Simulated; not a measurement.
Timings for C4H8Na: r²SCAN, CCSD(T) and more

C4H8Na has 13 atoms, and is taken here with a charge of +1 and with spin multiplicity 1. A run at the CCSD(T)/def2-SVP level (111 basis functions) needed 19 s, on 2 threads of an Intel Xeon at 2.5 GHz (Skylake/Cascade Lake).

Neighbour distances: Na–C 2.66 Å, C–C 1.35 to 1.50 Å, C–H 1.10 Å. Single points, computed with an electronic-structure code. Hardware for each run: 2 threads of an Intel Xeon at 2.5 GHz (Skylake/Cascade Lake).

Method   Basis                       Energy (hartree)  Correlation energy (hartree)  HOMO–LUMO gap (eV)  Wall time  Notes
PBE0     def2-TZVPD (255 functions)  −319.09081        –                             6.23                19 s       also forces
MP2      def2-TZVPP (268 functions)  −318.71091        −0.84549                      –                   15 s       5 frozen orbitals
CCSD(T)  def2-SVP (111 functions)    −318.27517        −0.63714                      –                   19 s       5 frozen orbitals

No ratio to PBE0/def2-TZVPD is drawn for MP2/def2-TZVPP or CCSD(T)/def2-SVP, since the runs differ in settings.

Another geometry was used too. Neighbour distances: Na–C 2.53 Å, C–C 1.33 to 1.49 Å, C–H 1.09 Å. Single point, run with an electronic-structure code. Settings: def2-SVP (111 functions); no search from other starts. r²SCAN-D4 took 4.2 s on 2 threads of an Intel Xeon at 2.5 GHz (Skylake/Cascade Lake). Result: energy −319.02747 hartree.

The CCSD(T)/def2-SVP run was launched with:
    dft run input.yaml --threads 2 --pin off --max-ram 4350MiB --events-out events.jsonl --progress --plain --runs-dir runs

Each time is the wall time of a single run on a host shared with other jobs, which makes it rough. The program was a development build of December 2026, and later builds may differ in speed. Unless noted, its times include a search for a lower state from other starts. The results hold for the settings shown, and need not be converged.
